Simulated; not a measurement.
# How long does RPA@PBE take for DyN6H18?

DyN6H18 has 25 atoms, and is taken here with a charge of +3 and with spin multiplicity 6, which need not be its ground state. A run at the RPA@PBE/def2-SVP level (252 basis functions) took 2.2 min, on 4 threads of an Intel Xeon at 2.5 GHz, building on an earlier run. Every run below took under ten minutes.

Neighbour distances: Dy–N 2.48 to 2.50 Å, N–H 1.03 Å. Single points, computed with an electronic-structure code. Settings: unrestricted; no search from other starts; core potential; started from an earlier run. Hardware for each run: 4 threads of an Intel Xeon at 2.5 GHz.

| Method | Basis | Energy (hartree) | Correlation energy (hartree) | Wall time | Notes |
| --- | --- | --- | --- | --- | --- |
| PBE-D4 | def2-SVP (252 functions) | −1222.44852 | – | 2.0 min |  |
| r²SCAN-D4 | def2-TZVP (387 functions) | −1222.76233 | – | 6.2 min | also forces |
| HSE06-D4 | def2-TZVP (387 functions) | −1222.71462 | – | 7.3 min |  |
| PBE0-D4 | def2-SVP (252 functions) | −1222.32118 | – | 4.9 min |  |
| MP2 | def2-SVP (252 functions) | −1220.12527 | −2.01051 | 3.0 min | 10 frozen orbitals |
| RPA@PBE | def2-SVP (252 functions) | −1220.98776 | −3.00592 | 2.2 min | 10 frozen orbitals |

No ratio to PBE-D4/def2-SVP is drawn for the higher levels, because of different settings or a start from an earlier run.

The RPA@PBE/def2-SVP run was launched with `dft run in.yaml --threads 4 --pin off --events-out ev --progress --plain --max-ram 6963MiB`.

Times are wall-clock times, each measured once on a shared host, where other jobs can slow it. The times of the program are those of a development build of December 2026. The results hold for the settings shown, and need not be converged.
